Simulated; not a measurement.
# The cost of calculations on B2H3OCl

B2H3OCl has 7 atoms, and is taken here as neutral and with spin multiplicity 1. A run at the CCSD(T)/def2-TZVPP level (177 basis functions) finished in 56 s, on 2 threads of an Arm Neoverse V1.

Neighbour distances include: B–Cl 1.87 Å, B–O 1.32 Å, B–B 1.53 Å, Cl–H 1.33 Å. Single points, run with an electronic-structure code. Settings: def2-TZVPP (177 functions). Hardware for each run: 2 threads of an Arm Neoverse V1.
- PBE-D4: 2.0 s; energy −586.57229 hartree
- r²SCAN-D4: 4.5 s; energy −586.81356 hartree
- B3LYP-D4: 3.1 s; energy −586.94885 hartree
- PBE0-D4: 3.0 s; energy −586.61384 hartree, HOMO–LUMO gap 3.77 eV
- ωB97M-V: 9.0 s; energy −586.83871 hartree
- CCSD(T) (8 frozen orbitals): 56 s; energy −586.15342 hartree, correlation energy −0.70831 hartree

On like hardware and at like settings, r²SCAN-D4 took about 2.2 times as long as PBE-D4, ωB97M-V about 4.5 times and CCSD(T) about 28 times.

The CCSD(T) run was launched with `dft run in.yaml --threads 2 --pin off --events-out ev --progress --plain --max-ram 4352MiB`.

Times are wall-clock times, each measured once on a host shared with other jobs, which makes it rough. The program was a development build of December 2026, and later builds may differ in speed. Unless noted, its times include a search for a lower state from other starts. Results belong to these settings; their convergence is not shown here.
